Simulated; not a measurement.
# What PBE and HSE06 cost for NbIn31O48

The system is a supercell of composition NbIn31O48 with a charge of +2 per cell. A run at the HSE06 level (80 atoms, 1×1×1 k mesh) finished in 15 s, on one NVIDIA H100 GPU and 4 threads of an AMD EPYC 7R13 (Zen 3), building on an earlier run.

Cell: 80 atoms, edges of 10.289 Å, angles of 90°, 13.61 Å³ per atom. Single points with forces, computed with an electronic-structure code. Settings: no spin polarisation. Each run used one NVIDIA H100 GPU and 4 threads of an AMD EPYC 7R13 (Zen 3).
- PBE (plane waves to 420 eV with PAW (an earlier set); 2×2×2 shifted mesh; started from an earlier run; also populations and analysis of states): 7.9 s; gap 2.03 eV, largest force 0.080 eV/Å
- r²SCAN (plane waves to 500 eV with PAW (an earlier set); 1×1×1 mesh): 4.0 s; gap 1.49 eV, largest force 0.083 eV/Å
- HSE06 (plane waves to 420 eV with PAW (an earlier set); 1×1×1 mesh; started from an earlier run; also populations and analysis of states): 15 s; gap 2.45 eV, largest force 0.321 eV/Å

No ratio to PBE is drawn for r²SCAN or HSE06, since the runs differ in settings.

Times are wall-clock times, each measured once on a host shared with other jobs, which makes it rough. Other jobs may have used the GPU too. The times of the program are those of a development build of December 2026. Gaps lie between the cell's highest filled and lowest empty level on the k mesh. The results hold for the settings shown, and need not be converged.
